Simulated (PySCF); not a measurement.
# C5H13O2S: results and run times by method

C5H13O2S (SMILES COC[S+](C)COC) has 21 atoms, and is taken here with a charge of +1 and with spin multiplicity 1. An NMR calculation at the PBE0/pcSseg-1 level (208 basis functions) took 31 s in PySCF, on 1 thread of an Arm Neoverse V1. Every run below took under a minute.

Neighbour distances: C–S 1.81 to 1.93 Å, C–O 1.34 to 1.42 Å, C–H 1.09 to 1.10 Å. NMR calculations, run with PySCF 2.14.0 (with in-house routines). Settings: pcSseg-1 (208 functions); density fitting. Each one ran with 1 thread of an Arm Neoverse V1.

| Method | Mean C shielding (ppm) | Mean H shielding (ppm) | HOMO–LUMO gap (eV) | Wall time | Notes |
| --- | --- | --- | --- | --- | --- |
| PBE0 | 123.8 | 27.62 | 7.48 | 31 s |  |
| mPW1PW91 | 123.3 | 27.66 | 7.66 | 45 s | continuum solvent, dichloromethane |

No ratio is drawn from the two times, since the runs differ in settings.

Times are wall-clock times, each measured once on a host shared with other jobs, which makes it rough. Results belong to these settings; their convergence is not shown here.
